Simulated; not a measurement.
# SiC3: results and run times by method

The system is a crystal of composition SiC3. A run at the r²SCAN level (8 atoms, 6×6×10 k mesh) took 11 s, on 1 thread of an Arm Neoverse V2. Every run below took under a minute.

Starting cell: 4 atoms, space group P6/mmm, edges of 3.927, 3.927 and 4.145 Å, angles of 90°, 90° and 120°, 13.84 Å³ per atom. Relaxation of cell and atoms, run with an electronic-structure code. Settings: plane waves to 420 eV with PAW; a 6×6×5 k mesh; no spin polarisation. PBE took 6.0 s on 1 thread of an Arm Neoverse V2. Result: relaxed volume 10.36 Å³/atom, no gap.

Another cell: 8 atoms, space group P6/mmm, edges of 5.648, 5.648 and 3.268 Å, angles of 90°, 90° and 120°, 11.28 Å³ per atom. Single point with forces and stress, run with an electronic-structure code. Settings: plane waves to 500 eV with PAW; a 6×6×10 k mesh; no spin polarisation. r²SCAN took 11 s on 1 thread of an Arm Neoverse V2. Result: no gap, pressure −2.9 GPa, largest force 0.017 eV/Å.

The r²SCAN run was launched with `dft run input.yaml --threads 1 --pin off --max-ram 2560MiB --backend cpu --events-out ev --progress --plain --runs-dir out`.

Each time is the wall time of a single run on a host shared with other jobs, which makes it rough. The program was a development build of December 2026, and later builds may differ in speed. The results hold for the settings shown, and need not be converged.
